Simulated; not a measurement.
# Li7H7: results and run times by method

Li7H7 has 14 atoms, and is taken here as neutral and with spin multiplicity 1. A run at the CCSD(T)/def2-TZVPP level (231 basis functions) took 7.3 min, on 4 threads of an Arm Neoverse V1, building on an earlier run. Every run below took under ten minutes.

Neighbour distances: Li–Li 2.45 to 3.12 Å, Li–H 1.73 to 1.95 Å. No bond of normal length joins Li7H6 and H, which come within 0.78 Å. Single points, run with an electronic-structure code. Settings: no search from other starts; started from an earlier run. Each run used 4 threads of an Arm Neoverse V1.
- PBE-D4 (def2-TZVP, 140 functions; also forces): 1.7 s; energy −56.69870 hartree, HOMO–LUMO gap 1.05 eV, dipole 1.80 D
- r²SCAN-D4 (def2-TZVP, 140 functions): 2.9 s; energy −56.83116 hartree, HOMO–LUMO gap 1.23 eV
- BHLYP-D4 (def2-TZVP, 140 functions): 1.6 s; energy −56.86576 hartree, HOMO–LUMO gap 3.07 eV
- PBE0-D4 (def2-TZVP, 140 functions): 1.9 s; energy −56.73600 hartree, HOMO–LUMO gap 2.09 eV
- r²SCANh-D4 (def2-TZVP, 140 functions): 3.3 s; energy −56.82962 hartree, HOMO–LUMO gap 1.61 eV
- CCSD(T) (def2-TZVPP, 231 functions; no frozen orbitals): 7.3 min; energy −56.76044 hartree, correlation energy −0.53015 hartree

No ratio to PBE-D4/def2-TZVP is drawn for the higher levels, since the runs differ in settings.

The CCSD(T)/def2-TZVPP run was launched with `dft run in.yaml --threads 4 --pin off --events-out ev --progress --plain --max-ram 3916MiB`.

Times are wall-clock times, each measured once on a host shared with other jobs, which makes it rough. The program was a development build of December 2026, and later builds may differ in speed. Results belong to these settings; their convergence is not shown here.
